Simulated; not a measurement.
# How long does HSE06 take for KZn4P3?

The system is a crystal of composition KZn4P3. A run at the HSE06 level (8 atoms, 4×4×4 k mesh) took 1.7 min, on one NVIDIA H100 GPU and 2 threads of an AMD EPYC 7R13 (Zen 3). Every run below took under five minutes.

Cell: 8 atoms, space group R-3m, edges of 11.639 Å, angles of 19.9°, 19.92 Å³ per atom. Single points with forces, stress and bands on a path, run with an electronic-structure code. Settings: no spin polarisation.
- PBE (plane waves to 420 eV with PAW; 8×8×8 mesh): 18 s on 2 threads of an AMD EPYC 7R13 (Zen 3); gap 0.48 eV, pressure 1.8 GPa, largest force 0.191 eV/Å
- r²SCAN (plane waves to 500 eV with PAW; 8×8×8 mesh): 30 s on 2 threads of an AMD EPYC 7R13 (Zen 3); gap 0.73 eV, pressure 0.0 GPa, largest force 0.002 eV/Å
- HSE06 (plane waves to 420 eV with PAW; 4×4×4 mesh): 1.7 min on one NVIDIA H100 GPU and 2 threads of an AMD EPYC 7R13 (Zen 3); gap 1.22 eV, pressure 1.6 GPa, largest force 0.139 eV/Å
- PBE0 (plane waves to 420 eV with PAW; 4×4×4 mesh; also fields on a grid): 2.0 min on one NVIDIA H100 GPU and 2 threads of an AMD EPYC 7R13 (Zen 3); gap 1.88 eV, pressure 1.4 GPa, largest force 0.119 eV/Å

No ratio to PBE is drawn for r²SCAN, HSE06 or PBE0, since the runs differ in hardware or settings.

Starting cell: 8 atoms, space group R-3m, edges of 11.740 Å, angles of 19.9°, 20.48 Å³ per atom. Relaxation of cell and atoms, run with an electronic-structure code. Settings: plane waves to 500 eV with PAW; a 6×6×6 k mesh; no spin polarisation. r²SCAN took 81 s on 2 threads of an AMD EPYC 7R13 (Zen 3). Result: relaxed volume 19.92 Å³/atom, gap 0.73 eV.

The r²SCAN (relaxation) run was launched with `dft run input.yaml --threads 2 --pin off --max-ram 29491MiB --backend cpu --events-out ev --progress --plain --runs-dir out`.

Each time is the wall time of a single run on a host shared with other jobs, which makes it rough. Other jobs may have used the GPU too. The times of the program are those of a development build of December 2026. Gaps are read on the k mesh, which can miss the band edges. The results hold for the settings shown, and need not be converged.
